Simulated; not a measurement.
C6H6Cl2: results and run times by method

C6H6Cl2 (SMILES C=CC(=C)C=C(Cl)Cl) has 14 atoms, and is taken here as neutral and with spin multiplicity 1. A run at the r²SCAN-D4/def2-SVP level (150 basis functions) took 2.2 s, on 4 threads of an Arm Neoverse V1.

Neighbour distances: C–Cl 1.72 Å, C–C 1.33 to 1.47 Å, C–H 1.08 Å. Single points, computed with an electronic-structure code. Each one ran with 4 threads of an Arm Neoverse V1.

Method     Basis                     Energy (hartree)  Wall time  Notes
r²SCAN-D4  def2-SVP (150 functions)  −1151.91917       2.2 s      no search from other starts
HF         STO-3G (54 functions)     −1136.94789       0.22 s

No ratio is drawn from the two times, since the runs differ in settings.

The r²SCAN-D4/def2-SVP run was launched with:
    dft run input.yaml --threads 4 --pin off --max-ram 7830MiB --events-out events.jsonl --progress --plain --runs-dir runs

Times are wall-clock times, each measured once on a host shared with other jobs, which makes it rough. The times of the program are those of a development build of December 2026. Unless noted, its times include a search for a lower state from other starts. Results belong to these settings; their convergence is not shown here.
